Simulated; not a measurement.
# Timings for CH6BNSi: LDA, CCSD(T) and more

CH6BNSi (SMILES [SiH3]C1BN1) has 10 atoms, and is taken here as neutral and with spin multiplicity 1. A run at the CCSD(T)/def2-TZVPP level (219 basis functions) needed 85 s, on 2 threads of an Arm Neoverse V2. Every run below took under five minutes.

Neighbour distances include: Si–C 1.86 Å, C–N 1.49 Å, B–N 1.34 Å, B–C 1.57 Å. Single points, computed with an electronic-structure code. Each run used 2 threads of an Arm Neoverse V2.

| Method | Basis | Energy (hartree) | Correlation energy (hartree) | HOMO–LUMO gap (eV) | Dipole (D) | Wall time | Notes |
| --- | --- | --- | --- | --- | --- | --- | --- |
| LDA | def2-TZVPP (219 functions) | −408.53690 | – | 4.94 | – | 1.4 s |  |
| revPBE-D4 | def2-TZVPP (219 functions) | −410.75015 | – | 5.11 | – | 2.6 s |  |
| B97M-V | def2-TZVPP (219 functions) | −410.75404 | – | 5.65 | – | 12 s |  |
| r²SCAN-D4 | def2-TZVPP (219 functions) | −410.72447 | – | 5.62 | 1.40 | 6.5 s | also forces |
| HSE06-D4 | def2-TZVPP (219 functions) | −410.54303 | – | 6.48 | – | 3.5 s |  |
| PBE0-D4 | def2-TZVPP (219 functions) | −410.55749 | – | 7.27 | – | 3.4 s |  |
| r²SCAN0-D4 | def2-TZVPP (219 functions) | −410.70946 | – | 7.62 | – | 6.0 s |  |
| PBE-QIDH | def2-TZVPP (219 functions) | −410.44655 | – | – | – | 6.5 s | 8 frozen orbitals |
| MP2 | def2-QZVPP (421 functions) | −410.09757 | −0.63905 | – | – | 25 s | 8 frozen orbitals |
| RPA@PBE | def2-TZVPP (219 functions) | −410.43173 | −1.03298 | – | – | 6.5 s | 8 frozen orbitals |
| CCSD(T) | def2-TZVPP (219 functions) | −410.10969 | −0.66600 | – | – | 85 s | 8 frozen orbitals |

At the same numerical settings on the same kind of machine, PBE-QIDH/def2-TZVPP took about 4.5 times as long as LDA/def2-TZVPP, RPA@PBE/def2-TZVPP about 4.5 times and CCSD(T)/def2-TZVPP about 59 times. No ratio to LDA/def2-TZVPP is drawn for r²SCAN-D4/def2-TZVPP or MP2/def2-QZVPP, since the runs differ in settings.

The CCSD(T)/def2-TZVPP run was launched with `dft run in.yaml --threads 2 --pin off --events-out ev --progress --plain --max-ram 4352MiB`.

Each time is the wall time of a single run on a host shared with other jobs, which makes it rough. The times of the program are those of a development build of December 2026. Unless noted, its times include a search for a lower state from other starts. The results hold for the settings shown, and need not be converged.
